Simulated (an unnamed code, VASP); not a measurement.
# Cs8Sn8SbI23: PBEsol and HSE06

The system is a supercell of composition Cs8Sn8SbI23 with a charge of −1 per cell. A run at the HSE06 level (40 atoms, 1×1×1 shifted k mesh) finished in 60 s in the unnamed code, on one NVIDIA GB200 GPU and 8 threads of an Arm Neoverse V2.

Cell: 40 atoms, edges of 12.314 Å, angles of 90°, 46.69 Å³ per atom. Single point with forces, populations and analysis of states, run with the unnamed code. Settings: plane waves to 420 eV with PAW; a 1×1×1 shifted k mesh; spin-polarised; symmetry off. HSE06 took 60 s on one NVIDIA GB200 GPU and 8 threads of an Arm Neoverse V2. Result: largest force 0.075 eV/Å.

At one k point in this cell, the results of HSE06 may be off.

The cell is the same as above. Single point with forces, stress and populations, run with VASP 6.6.1. Settings: plane waves to 400 eV with PAW (Cs_sv, I, Sb, Sn_d); a 1×1×1 shifted k mesh; spin-polarised; symmetry off. Result: largest force 0.029 eV/Å, net moment 1.00 μB.

The HSE06 run was launched with `dft run in.yaml --threads 8 --pin off --max-ram 118750MiB --runs-dir r --events-out ev --progress --plain --backend cuda --devices 0, --max-vram 170GiB`.

Each time is the wall time of a single run on a host shared with other jobs, which makes it rough. Other jobs may have used the GPU too. The unnamed code was a development build of December 2026, and later builds may differ in speed. With spin, its times can include a search for a lower state. Results belong to these settings; their convergence is not shown here.
